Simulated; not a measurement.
# What PBE and CCSD(T) cost for C2H7NOSi2

C2H7NOSi2 has 13 atoms, and is taken here as neutral and with spin multiplicity 1. A run at the CCSD(T)/def2-TZVPP level (306 basis functions) needed 14 s, on one NVIDIA H100 GPU and 2 threads of an AMD EPYC 7R13 (Zen 3). Every run below took under a minute.

Neighbour distances include: Si–O 1.72 Å, Si–N 1.69 Å, Si–C 1.83 to 2.17 Å, C–O 1.39 Å. Single points, run with an electronic-structure code. Each one ran with one NVIDIA H100 GPU and 2 threads of an AMD EPYC 7R13 (Zen 3).

| Method | Basis | Energy (hartree) | Correlation energy (hartree) | HOMO–LUMO gap (eV) | Dipole (D) | Wall time | Notes |
| --- | --- | --- | --- | --- | --- | --- | --- |
| PBE-D4 | def2-TZVPP (306 functions) | −788.97377 | – | 4.02 | 1.86 | 15 s | also forces |
| r²SCAN-D4 | def2-TZVPP (306 functions) | −789.35281 | – | 4.43 | 1.84 | 15 s | also forces |
| PBE0-D4 | def2-TZVPP (306 functions) | −789.04055 | – | 6.16 | – | 15 s |  |
| ωB97M-V | def2-TZVPP (306 functions) | −789.39801 | – | 10.40 | 1.77 | 12 s | also forces |
| ωB97X-V | def2-TZVPP (306 functions) | −789.36051 | – | 10.64 | – | 12 s |  |
| B2PLYP | def2-TZVPP (306 functions) | −789.11404 | – | – | – | 12 s | 14 frozen orbitals |
| MP2 | def2-QZVPP (578 functions) | −788.22741 | −1.07178 | – | – | 17 s | 14 frozen orbitals |
| CCSD(T) | def2-TZVPP (306 functions) | −788.21681 | −1.08933 | – | – | 14 s | 14 frozen orbitals |

No ratio to PBE-D4/def2-TZVPP is drawn for the higher levels, because of different settings or a GPU on a shared host.

The CCSD(T)/def2-TZVPP run was launched with `dft run in.yaml --threads 2 --pin off --events-out ev --progress --plain --max-ram 32768MiB --backend cuda --devices 0, --max-vram 18GiB`.

Each time is the wall time of a single run on a shared host, where other jobs can slow it. Other jobs may have used the GPU too. The times of the program are those of a development build of December 2026. Unless noted, its times include a search for a lower state from other starts. Results belong to these settings; their convergence is not shown here.
